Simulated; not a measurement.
C3H9AlF2O: results and run times by method

C3H9AlF2O has 16 atoms, and is taken here as neutral and with spin multiplicity 1. A run at the r²SCAN-D4/def2-SVP level (147 basis functions) finished in 2.1 s, on 4 threads of an Arm Neoverse V1.

Neighbour distances include: Al–F 1.93 Å, Al–O 1.94 Å, Al–C 2.01 Å, C–F 1.37 to 1.49 Å. Single points, computed with an electronic-structure code. Each one ran with 4 threads of an Arm Neoverse V1.

Method     Basis                     Energy (hartree)  Wall time  Notes
r²SCAN-D4  def2-SVP (147 functions)  −636.42525        2.1 s      no search from other starts
HF         STO-3G (48 functions)     −626.37537        0.20 s

No ratio is drawn from the two times, since the runs differ in settings.

The r²SCAN-D4/def2-SVP run was launched with:
    dft run input.yaml --threads 4 --pin off --max-ram 7830MiB --events-out events.jsonl --progress --plain --runs-dir runs

Each time is the wall time of a single run on a host shared with other jobs, which makes it rough. The times of the program are those of a development build of December 2026. Unless noted, its times include a search for a lower state from other starts. Results belong to these settings; their convergence is not shown here.
